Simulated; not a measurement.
Mo4N4: results and run times by method

Mo4N4 has 8 atoms, and is taken here as neutral and with spin multiplicity 3, which need not be its ground state. A run at the MP2/def2-TZVP level (284 basis functions) finished in 78 s, on 4 threads of an Arm Neoverse V1, building on an earlier run.

Neighbour distances: Mo–Mo 2.55 to 2.60 Å, Mo–N 1.88 Å. Single points, computed with an electronic-structure code. Settings: def2-TZVP (284 functions); unrestricted; no search from other starts; core potential; started from an earlier run. Each one ran with 4 threads of an Arm Neoverse V1.

Method     Energy (hartree)  Correlation energy (hartree)  Wall time  Notes
PBE-D4     −492.00806        –                             15 s
revPBE-D4  −492.31988        –                             15 s
r²SCAN-D4  −492.10009        –                             38 s
PBE0-D4    −491.71686        –                             2.2 min
MP2        −490.43938        −2.63204                      78 s       4 frozen orbitals

No ratio to PBE-D4 is drawn for r²SCAN-D4, PBE0-D4 or MP2, because of a start from an earlier run. ⟨S²⟩ of the unrestricted determinant reaches 6.03, against 2.00 for a pure spin state.

The MP2 run was launched with:
    dft run in.yaml --threads 4 --pin off --events-out ev --progress --plain --max-ram 4787MiB

Times are wall-clock times, each measured once on a shared host, where other jobs can slow it. The times of the program are those of a development build of December 2026. Results belong to these settings; their convergence is not shown here.
